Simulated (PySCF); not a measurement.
The cost of calculations on C9H14Si

C9H14Si (SMILES C#CC=CC=C[Si](C)(C)C) has 24 atoms, and is taken here as neutral and with spin multiplicity 1. An NMR calculation at the WP04/pcSseg-1 level (247 basis functions) finished in 56 s in PySCF, on 1 thread of an Intel Xeon Platinum 8581C (Emerald Rapids). Every run below took under a minute.

Neighbour distances: Si–C 1.89 to 1.91 Å, C–C 1.21 to 1.44 Å, C–H 1.06 to 1.10 Å. NMR calculation, run with PySCF 2.14.0 (with in-house routines). Settings: pcSseg-1 (247 functions); density fitting; continuum solvent, benzene. WP04 took 56 s on 1 thread of an Intel Xeon Platinum 8581C (Emerald Rapids). Result: mean C shielding 92.2 ppm, mean H shielding 29.64 ppm, HOMO–LUMO gap 3.95 eV.

The geometry is the same as above. Single point, run with PySCF 2.14.0 (with in-house routines). Settings: pcseg-1 (214 functions); density fitting; continuum solvent, benzene. revPBE took 18 s on 1 thread of an Intel Xeon Platinum 8581C (Emerald Rapids). Result: energy −640.57350 hartree, HOMO–LUMO gap 3.09 eV, dipole 0.74 D.

Times are wall-clock times, each measured once on a host shared with other jobs, which makes it rough. The results hold for the settings shown, and need not be converged.
